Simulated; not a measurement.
# How long does r²SCAN take for C4H9P?

C4H9P (SMILES CC1CCP1) has 14 atoms, and is taken here as neutral and with spin multiplicity 1. A run at the r²SCAN-D4/def2-SVP level (119 basis functions) needed 3.3 s, on 2 threads of an Intel Xeon at 2.7 GHz.

Neighbour distances: C–P 1.88 to 1.90 Å, C–C 1.52 to 1.54 Å, P–H 1.41 Å, C–H 1.09 Å. Single points, run with an electronic-structure code. Each one ran with 2 threads of an Intel Xeon at 2.7 GHz.
- r²SCAN-D4 (def2-SVP, 119 functions; no search from other starts): 3.3 s; energy −498.82036 hartree
- HF (STO-3G, 38 functions): 0.43 s; energy −491.78419 hartree

No cost ratio is given, since the runs differ in settings.

The r²SCAN-D4/def2-SVP run was launched with `dft run input.yaml --threads 2 --pin off --max-ram 4350MiB --events-out events.jsonl --progress --plain --runs-dir runs`.

Times are wall-clock times, each measured once on a host shared with other jobs, which makes it rough. The times of the program are those of a development build of December 2026. Unless noted, its times include a search for a lower state from other starts. The results hold for the settings shown, and need not be converged.
